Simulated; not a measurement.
# How long does r²SCAN take for GeSbH3F2?

GeSbH3F2 has 7 atoms, and is taken here as neutral and with spin multiplicity 1. A run at the r²SCAN-D4/def2-SVP level (101 basis functions) took 3.3 s, on 1 thread of an Intel Xeon Platinum 8259CL (Cascade Lake). Every run below took under ten seconds.

Neighbour distances: Sb–F 2.01 to 2.06 Å, Sb–H 1.67 Å, Ge–H 1.62 to 1.71 Å. No bond of normal length joins SbHF2 and GeH2, which come within 2.29 Å. Single points, run with an electronic-structure code. Hardware for each run: 1 thread of an Intel Xeon Platinum 8259CL (Cascade Lake).

| Method | Basis | Energy (hartree) | HOMO–LUMO gap (eV) | Wall time | Notes |
| --- | --- | --- | --- | --- | --- |
| r²SCAN-D4 | def2-SVP (101 functions) | −2518.30881 | 3.02 | 3.3 s | no search from other starts; core potential |
| HF | STO-3G (58 functions) | −8500.80036 | – | 1.2 s |  |

No ratio is drawn from the two times, since the runs differ in settings.

The r²SCAN-D4/def2-SVP run was launched with `dft run input.yaml --threads 1 --pin off --max-ram 2610MiB --events-out events.jsonl --progress --plain --runs-dir runs`.

Times are wall-clock times, each measured once on a shared host, where other jobs can slow it. The program was a development build of December 2026, and later builds may differ in speed. Unless noted, its times include a search for a lower state from other starts. Results belong to these settings; their convergence is not shown here.
